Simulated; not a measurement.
# Timings for AlH3O4: PBE, CCSD(T) and more

AlH3O4 has 8 atoms, and is taken here as neutral and with spin multiplicity 1. A run at the CCSD(T)/def2-TZVPP level (208 basis functions) finished in 72 s, on 4 threads of an Arm Neoverse V1.

Neighbour distances: Al–O 1.69 to 1.92 Å, O–O 1.49 Å, O–H 0.95 to 0.97 Å. The geometry need not be a minimum. Single points, computed with an electronic-structure code. Each run used 4 threads of an Arm Neoverse V1.

| Method | Basis | Energy (hartree) | Correlation energy (hartree) | HOMO–LUMO gap (eV) | Wall time | Notes |
| --- | --- | --- | --- | --- | --- | --- |
| BLYP-D4 | def2-TZVPP (208 functions) | −545.33599 | – | – | 1.4 s |  |
| PBE-D4 | def2-TZVPP (208 functions) | −544.91291 | – | – | 1.2 s |  |
| B97M-V | def2-TZVPP (208 functions) | −545.20325 | – | – | 6.0 s |  |
| r²SCAN-D4 | def2-TZVPP (208 functions) | −545.19013 | – | – | 2.7 s |  |
| B3LYP-D4 | def2-TZVPP (208 functions) | −545.38794 | – | – | 2.1 s |  |
| PBE0-D4 | def2-TZVPP (208 functions) | −544.92331 | – | 7.71 | 1.9 s |  |
| ωB97M-V | def2-TZVPP (208 functions) | −545.26103 | – | – | 5.5 s |  |
| PBE-QIDH | def2-TZVPP (208 functions) | −544.79302 | – | – | 3.9 s | 9 frozen orbitals |
| MP2 | def2-QZVPP (388 functions) | −544.48040 | −1.12293 | – | 12 s | 9 frozen orbitals |
| RPA@PBE | def2-TZVPP (208 functions) | −544.84966 | −1.57630 | – | 3.7 s | 9 frozen orbitals |
| CCSD(T) | def2-TZVPP (208 functions) | −544.42095 | −1.08570 | – | 72 s | 9 frozen orbitals |

With matching settings and hardware, PBE-QIDH/def2-TZVPP took about 3.2 times as long as PBE-D4/def2-TZVPP, RPA@PBE/def2-TZVPP about 3.1 times and CCSD(T)/def2-TZVPP about 60 times. No ratio to PBE-D4/def2-TZVPP is drawn for MP2/def2-QZVPP, since the runs differ in settings.

The CCSD(T)/def2-TZVPP run was launched with `dft run in.yaml --threads 4 --pin off --events-out ev --progress --plain --max-ram 9574MiB`.

Times are wall-clock times, each measured once on a shared host, where other jobs can slow it. The times of the program are those of a development build of December 2026. Unless noted, its times include a search for a lower state from other starts. Results belong to these settings; their convergence is not shown here.
